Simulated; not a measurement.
# Timings for Si8H14: PBE, PBE0 and more

Si8H14 has 22 atoms, and is taken here with a charge of +1 and with spin multiplicity 2. A run at the PBE0-D4/def2-TZVP level (380 basis functions) took 27 s, on 4 threads of an Intel Xeon Platinum 8581C (Emerald Rapids). Every run below took under a minute.

Neighbour distances: Si–Si 2.29 to 2.72 Å, Si–H 1.49 to 1.72 Å. Single points, computed with an electronic-structure code. Settings: def2-TZVP (380 functions); unrestricted; no search from other starts. Each run used 4 threads of an Intel Xeon Platinum 8581C (Emerald Rapids).

| Method | Energy (hartree) | Wall time | Notes |
| --- | --- | --- | --- |
| PBE-D4 | −2322.95024 | 11 s | started from an earlier run |
| r²SCAN-D4 | −2323.91997 | 22 s | started from an earlier run |
| PBE0-D4 | −2323.17797 | 27 s |  |

No ratio to PBE-D4 is drawn for r²SCAN-D4 or PBE0-D4, because of different settings or a start from an earlier run.

The PBE0-D4 run was launched with `dft run in.yaml --threads 4 --pin off --events-out ev --progress --plain --max-ram 6963MiB`.

Each time is the wall time of a single run on a host shared with other jobs, which makes it rough. The times of the program are those of a development build of December 2026. The results hold for the settings shown, and need not be converged.
